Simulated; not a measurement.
# CH5AlBF: results and run times by method

CH5AlBF has 9 atoms, and is taken here as neutral and with spin multiplicity 1. A geometry optimisation at the PBE0-D4/def2-TZVP level (160 basis functions) finished in 61 s, on 2 threads of an AMD EPYC 7R32. Every run below took under five minutes.

Neighbour distances at the start include: Al–F 2.16 Å, Al–B 2.05 Å, B–C 1.54 Å, Al–H 1.60 Å. Geometry optimisation, computed with an electronic-structure code. Settings: def2-TZVP (160 functions). PBE0-D4 took 61 s on 2 threads of an AMD EPYC 7R32. Result: energy −407.89318 hartree, dipole 3.03 D.

Neighbour distances at the start include: Al–F 1.66 Å, Al–B 2.13 Å, B–C 1.55 Å, Al–H 1.59 Å. Geometry optimisation, computed with an electronic-structure code. Settings: def2-SVP (85 functions). PBE-D4 took 36 s on 2 threads of an AMD EPYC 7R32. Result: energy −407.58117 hartree, dipole 2.83 D.

The PBE0-D4/def2-TZVP run was launched with `dft run in.yaml --threads 2 --pin off --events-out ev --progress --plain --max-ram 4352MiB`.

Each time is the wall time of a single run on a host shared with other jobs, which makes it rough. The program was a development build of December 2026, and later builds may differ in speed. Unless noted, its times include a search for a lower state from other starts. The results hold for the settings shown, and need not be converged.
